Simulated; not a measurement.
The cost of calculations on Ta36CuN60

The system is a supercell of composition Ta36CuN60. A run at the r²SCAN level (97 atoms, 1×1×1 k mesh) needed 30 s, on 8 threads of an Intel Xeon 6975P-C (Granite Rapids). Every run below took under a minute.

Cell: 97 atoms, edges of 11.632, 10.924 and 10.235 Å, angles of 90°, 90° and 110.8°, 12.53 Å³ per atom. Single points with forces, computed with an electronic-structure code. Settings: spin-polarised; total moment held. Each one ran with 8 threads of an Intel Xeon 6975P-C (Granite Rapids).

Method  Basis                         k mesh         Gap (eV)  Largest force (eV/Å)  Net moment (μB)  Wall time
PBEsol  PAW (an earlier set), 420 eV  1×1×1 shifted  0.05      0.250                 1.00             36 s
r²SCAN  PAW (an earlier set), 500 eV  1×1×1          0.11      0.239                 1.00             30 s

No ratio is drawn from the two times, since the runs differ in settings.

The r²SCAN run was launched with:
    dft run input.yaml --threads 8 --pin off --max-ram 19783MiB --backend cpu --events-out ev --progress --plain --runs-dir out

Each time is the wall time of a single run on a shared host, where other jobs can slow it. The program was a development build of December 2026, and later builds may differ in speed. With spin, its times can include a search for a lower state. Gaps lie between the cell's highest filled and lowest empty level on the k mesh. The results hold for the settings shown, and need not be converged.
